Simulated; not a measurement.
# C4H6BClSi: results and run times by method

C4H6BClSi (SMILES [SiH3]C1=CBC=C1Cl) has 13 atoms, and is taken here as neutral and with spin multiplicity 1. A run at the r²SCAN-D4/def2-SVP level (136 basis functions) needed 6.3 s, on 2 threads of an Intel Xeon at 2.5 GHz (Skylake/Cascade Lake).

Neighbour distances include: C–Cl 1.71 Å, Si–C 1.88 Å, C–C 1.34 to 1.50 Å, B–C 1.56 to 1.58 Å. Single points, computed with an electronic-structure code. Hardware for each run: 2 threads of an Intel Xeon at 2.5 GHz (Skylake/Cascade Lake).

| Method | Basis | Energy (hartree) | HOMO–LUMO gap (eV) | Wall time | Notes |
| --- | --- | --- | --- | --- | --- |
| r²SCAN-D4 | def2-SVP (136 functions) | −929.97746 | 1.93 | 6.3 s | no search from other starts |
| HF | STO-3G (49 functions) | −917.61011 | – | 1.4 s |  |

No ratio is drawn from the two times, since the runs differ in settings.

The r²SCAN-D4/def2-SVP run was launched with `dft run input.yaml --threads 2 --pin off --max-ram 5220MiB --events-out events.jsonl --progress --plain --runs-dir runs`.

Times are wall-clock times, each measured once on a host shared with other jobs, which makes it rough. The program was a development build of December 2026, and later builds may differ in speed. Unless noted, its times include a search for a lower state from other starts. Results belong to these settings; their convergence is not shown here.
